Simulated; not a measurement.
PbSn3Se4: results and run times by method

The system is a crystal of composition PbSn3Se4. A run at the r²SCAN level (8 atoms, 4×4×4 k mesh) finished in 7.5 s, on 2 threads of an Intel Xeon Platinum 8488C (Sapphire Rapids).

Cell: 8 atoms, space group Pm-3m, edges of 6.058 Å, angles of 90°, 27.78 Å³ per atom. Single points with forces and stress, computed with an electronic-structure code. Settings: a 4×4×4 k mesh; no spin polarisation. Each run used 2 threads of an Intel Xeon Platinum 8488C (Sapphire Rapids).

Method  Basis        Gap (eV)  Pressure (GPa)  Wall time  Notes
PBE     PAW, 420 eV  none      1.0             4.6 s      also bands on a path
r²SCAN  PAW, 500 eV  none      0.0             7.5 s

No cost ratio is given, since the runs differ in settings.

The r²SCAN run was launched with:
    dft run input.yaml --threads 2 --pin off --max-ram 3686MiB --backend cpu --events-out ev --progress --plain --runs-dir out

Times are wall-clock times, each measured once on a shared host, where other jobs can slow it. The program was a development build of December 2026, and later builds may differ in speed. The results hold for the settings shown, and need not be converged.
